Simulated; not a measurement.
# InBSiO at 2 levels of theory: results, times and hardware

InBSiO has 4 atoms, and is taken here as neutral and with spin multiplicity 1. A run at the r²SCAN-D4/def2-SVP level (72 basis functions) needed 1.2 s, on 1 thread of an Intel Xeon 6975P-C (Granite Rapids). Every run below took under ten seconds.

Neighbour distances include: In–O 2.19 Å, In–B 2.37 Å, Si–O 1.71 Å, B–Si 1.93 Å. Single points, computed with an electronic-structure code. Hardware for each run: 1 thread of an Intel Xeon 6975P-C (Granite Rapids).

| Method | Basis | Energy (hartree) | HOMO–LUMO gap (eV) | Wall time | Notes |
| --- | --- | --- | --- | --- | --- |
| r²SCAN-D4 | def2-SVP (72 functions) | −579.46247 | 0.99 | 1.2 s | no search from other starts; core potential |
| HF | STO-3G (46 functions) | −6066.57927 | – | 0.50 s |  |

No cost ratio is given, since the runs differ in settings.

The r²SCAN-D4/def2-SVP run was launched with `dft run input.yaml --threads 1 --pin off --max-ram 2610MiB --events-out events.jsonl --progress --plain --runs-dir runs`.

Times are wall-clock times, each measured once on a shared host, where other jobs can slow it. The times of the program are those of a development build of December 2026. Unless noted, its times include a search for a lower state from other starts. Results belong to these settings; their convergence is not shown here.
